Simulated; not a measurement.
# CH8AlSi2 at 2 levels of theory: results, times and hardware

CH8AlSi2 (SMILES C[SiH+][AlH2-][SiH2+]) has 12 atoms, and is taken here with a charge of +1 and with spin multiplicity 1. A run at the r²SCAN-D4/def2-SVP level (108 basis functions) took 2.5 s, on 2 threads of an Intel Xeon Platinum 8259CL (Cascade Lake).

Neighbour distances include: Al–Si 2.52 to 2.53 Å, Si–C 1.90 Å, Si–H 1.48 Å, Al–H 1.57 Å. Single points, computed with an electronic-structure code. Each one ran with 2 threads of an Intel Xeon Platinum 8259CL (Cascade Lake).

| Method | Basis | Energy (hartree) | HOMO–LUMO gap (eV) | Wall time | Notes |
| --- | --- | --- | --- | --- | --- |
| r²SCAN-D4 | def2-SVP (108 functions) | −863.56096 | 2.39 | 2.5 s | no search from other starts |
| HF | STO-3G (40 functions) | −852.05863 | – | 0.28 s |  |

No cost ratio is given, since the runs differ in settings.

The r²SCAN-D4/def2-SVP run was launched with `dft run input.yaml --threads 2 --pin off --max-ram 4350MiB --events-out events.jsonl --progress --plain --runs-dir runs`.

Each time is the wall time of a single run on a host shared with other jobs, which makes it rough. The times of the program are those of a development build of December 2026. Unless noted, its times include a search for a lower state from other starts. Results belong to these settings; their convergence is not shown here.
